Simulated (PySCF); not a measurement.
# Timings for C8H8O5: PBE, B3LYP and more

C8H8O5 (SMILES COC(=O)c1cc(O)c(O)c(O)c1) has 21 atoms, and is taken here as neutral and with spin multiplicity 1. An NMR calculation at the B3LYP/pcSseg-1 level (261 basis functions) took 2.0 min in PySCF, on 1 thread of an Intel Xeon Platinum 8259CL (Cascade Lake). Every run below took under five minutes.

Neighbour distances: C–O 1.21 to 1.42 Å, C–C 1.38 to 1.48 Å, O–H 0.96 to 0.97 Å, C–H 1.08 to 1.10 Å. NMR calculations, computed with PySCF 2.14.0 (with in-house routines). Settings: pcSseg-1 (261 functions); density fitting. Each one ran with 1 thread of an Intel Xeon Platinum 8259CL (Cascade Lake).
- PBE: 3.9 min; mean C shielding 57.0 ppm, mean H shielding 26.45 ppm, HOMO–LUMO gap 3.50 eV
- B3LYP: 2.0 min; mean C shielding 52.8 ppm, mean H shielding 26.58 ppm, HOMO–LUMO gap 5.01 eV
- PBE0 (also fields on a grid): 2.4 min; mean C shielding 59.0 ppm, mean H shielding 26.42 ppm, HOMO–LUMO gap 5.40 eV

No ratio to PBE is drawn for B3LYP or PBE0, because of different settings or possibly different loads on the hosts. A busy host probably lengthened the runs of PBE, B3LYP and PBE0.

Each time is the wall time of a single run on a shared host, where other jobs can slow it. Results belong to these settings; their convergence is not shown here.
